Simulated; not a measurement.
# What r²SCAN and PBE0 cost for CH4F2O2SW

CH4F2O2SW has 11 atoms, and is taken here as neutral and with spin multiplicity 3, which need not be its ground state. A run at the PBE0/def2-SVPD level (206 basis functions) finished in 71 s, on 2 threads of an Arm Neoverse V2. Every run below took under five minutes.

Neighbour distances include: W–S 2.12 Å, W–F 1.87 to 1.88 Å, W–O 1.84 to 1.90 Å, C–O 1.39 Å. Single point, computed with an electronic-structure code. Settings: def2-SVPD (206 functions); unrestricted; core potential. PBE0 took 71 s on 2 threads of an Arm Neoverse V2. Result: energy −855.09282 hartree.

Another geometry was used too. Neighbour distances include: W–S 2.19 Å, W–F 1.89 Å, W–O 1.82 to 1.83 Å, C–O 1.41 Å. Single point, run with an electronic-structure code. Settings: def2-SVP (140 functions); unrestricted; no search from other starts; core potential. r²SCAN-D4 took 17 s on 2 threads of an Arm Neoverse V2. Result: energy −855.44649 hartree.

The PBE0/def2-SVPD run was launched with `dft run input.yaml --threads 2 --pin off --max-ram 6090MiB --events-out events.jsonl --progress --plain --runs-dir runs`.

Each time is the wall time of a single run on a host shared with other jobs, which makes it rough. The times of the program are those of a development build of December 2026. Unless noted, its times include a search for a lower state from other starts. Results belong to these settings; their convergence is not shown here.
